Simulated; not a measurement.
# C2H8GeSi2: results and run times by method

C2H8GeSi2 (SMILES C#C[SiH2][SiH2][GeH3]) has 13 atoms, and is taken here as neutral and with spin multiplicity 1. A run at the CCSD(T)/def2-SVP level (136 basis functions) finished in 11 s, on 4 threads of an AMD EPYC 7R43 (Zen 3). Every run below took under a minute.

Neighbour distances include: Ge–Si 2.40 Å, Si–Si 2.35 Å, Si–C 1.84 Å, C–C 1.22 Å. Single points, run with an electronic-structure code. Hardware for each run: 4 threads of an AMD EPYC 7R43 (Zen 3).
- MP2 (def2-TZVPP, 306 functions; 21 frozen orbitals): 5.7 s; energy −2734.43084 hartree, correlation energy −0.81374 hartree
- CCSD(T) (def2-SVP, 136 functions; 21 frozen orbitals): 11 s; energy −2733.83086 hartree, correlation energy −0.77114 hartree

No cost ratio is given, since the runs differ in settings.

Another geometry was used too. Neighbour distances include: Ge–Si 2.34 Å, Si–Si 2.32 Å, Si–C 1.85 Å, C–C 1.20 Å. Single point, run with an electronic-structure code. Settings: def2-SVP (136 functions); no search from other starts. r²SCAN-D4 took 1.1 s on 4 threads of an AMD EPYC 7R43 (Zen 3). Result: energy −2736.32576 hartree.

The CCSD(T)/def2-SVP run was launched with `dft run input.yaml --threads 4 --pin off --max-ram 7830MiB --events-out events.jsonl --progress --plain --runs-dir runs`.

Each time is the wall time of a single run on a host shared with other jobs, which makes it rough. The program was a development build of December 2026, and later builds may differ in speed. Unless noted, its times include a search for a lower state from other starts. Results belong to these settings; their convergence is not shown here.
